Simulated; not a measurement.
# Sc2CCl2: results and run times by method

The system is a crystal of composition Sc2CCl2. A run at the HSE06 level (5 atoms, 6×6×2 k mesh) needed 52 s, on 4 threads of an Arm Neoverse V2. Every run below took under a minute.

Cell: 5 atoms, space group P-3m1, edges of 3.427, 3.427 and 8.865 Å, angles of 90°, 90° and 120°, 18.03 Å³ per atom. Single points with forces and stress, run with an electronic-structure code. Settings: no spin polarisation.

| Method | Basis | k mesh | Gap (eV) | Pressure (GPa) | Largest force (eV/Å) | Wall time | Hardware | Notes |
| --- | --- | --- | --- | --- | --- | --- | --- | --- |
| PBE | PAW, 420 eV | 6×6×2 | 0.81 | 1.8 | 0.062 | 0.53 s | 4 threads, Intel Xeon 6975P-C (Granite Rapids) | also fields on a grid |
| r²SCAN | PAW, 500 eV | 12×12×4 | 1.11 | 0.9 | 0.020 | 6.9 s | 4 threads, Arm Neoverse V2 | also bands on a path |
| HSE06 | PAW, 420 eV | 6×6×2 | 1.64 | 0.6 | 0.182 | 52 s | 4 threads, Arm Neoverse V2 | also bands on a path and fields on a grid |
| PBE0 | PAW, 420 eV | 6×6×2 | 2.33 | 0.5 | 0.198 | 52 s | 4 threads, Arm Neoverse V2 | also bands on a path |

No ratio to PBE is drawn for r²SCAN, HSE06 or PBE0, since the runs differ in hardware and settings. From PBE to HSE06 the gap goes from 0.81 to 1.64 eV.

Starting cell: 5 atoms, space group P-3m1, edges of 3.411, 3.411 and 8.861 Å, angles of 90°, 90° and 120°, 17.86 Å³ per atom. Relaxations of cell and atoms, run with an electronic-structure code. Settings: a 12×12×4 k mesh; no spin polarisation. Each run used 4 threads of an Arm Neoverse V2.

| Method | Basis | Relaxed volume (Å³/atom) | Gap (eV) | Wall time |
| --- | --- | --- | --- | --- |
| PBE-D4 | PAW, 420 eV | 17.97 | 0.81 | 13 s |
| r²SCAN+rVV10 | PAW, 500 eV | 18.03 | 1.09 | 41 s |

No ratio is drawn from the two times, since the runs differ in settings.

The HSE06 run was launched with `dft run input.yaml --threads 4 --pin off --max-ram 5529MiB --backend cpu --events-out ev --progress --plain --runs-dir out`.

Times are wall-clock times, each measured once on a host shared with other jobs, which makes it rough. The program was a development build of December 2026, and later builds may differ in speed. Gaps are read on the k mesh, which can miss the band edges. The results hold for the settings shown, and need not be converged.
